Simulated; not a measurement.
# Cu4O: results and run times by method

Cu4O has 5 atoms, and is taken here with a charge of +1 and with spin multiplicity 2. A run at the CCSD(T)/def2-SVP level (138 basis functions) finished in 86 s, on 4 threads of an Intel Xeon Platinum 8259CL (Cascade Lake), building on an earlier run. Every run below took under five minutes.

Neighbour distances: Cu–Cu 2.49 to 2.66 Å, Cu–O 1.88 Å. Single points, run with an electronic-structure code. Settings: unrestricted; no search from other starts. Each run used 4 threads of an Intel Xeon Platinum 8259CL (Cascade Lake).

| Method | Basis | Energy (hartree) | Correlation energy (hartree) | Wall time | Notes |
| --- | --- | --- | --- | --- | --- |
| LDA | def2-TZVP (211 functions) | −6625.61854 | – | 3.6 s | started from an earlier run |
| PBE-D4 | def2-TZVP (211 functions) | −6636.14040 | – | 7.0 s | started from an earlier run; also forces |
| r²SCAN-D4 | def2-TZVP (211 functions) | −6637.08467 | – | 14 s | started from an earlier run |
| HF | 6-31G (117 functions) | −6629.15870 | – | 6.5 s |  |
| B3LYP-D4 | 6-31G (117 functions) | −6636.02887 | – | 9.5 s |  |
| PBE0-D4 | def2-TZVP (211 functions) | −6636.09901 | – | 12 s | started from an earlier run |
| ωB97X-V | def2-TZVP (211 functions) | −6636.46835 | – | 31 s | started from an earlier run |
| MP2 | def2-TZVP (211 functions) | −6632.35809 | −1.93722 | 18 s | 37 frozen orbitals; started from an earlier run |
| RPA@PBE | def2-TZVP (211 functions) | −6632.67708 | −2.49323 | 14 s | 37 frozen orbitals; started from an earlier run |
| CCSD(T) | def2-SVP (138 functions) | −6630.78195 | −1.36261 | 86 s | 37 frozen orbitals; started from an earlier run |

At the same numerical settings on the same kind of machine, B3LYP-D4/6-31G took about 1.5 times as long as HF/6-31G. No ratio to HF/6-31G is drawn for the other higher levels, since the runs differ in settings. The T1 diagnostic reaches 0.046, so coupled cluster is less dependable here than usual.

The CCSD(T)/def2-SVP run was launched with `dft run in.yaml --threads 4 --pin off --events-out ev --progress --plain --max-ram 4787MiB`.

Each time is the wall time of a single run on a host shared with other jobs, which makes it rough. The program was a development build of December 2026, and later builds may differ in speed. The results hold for the settings shown, and need not be converged.
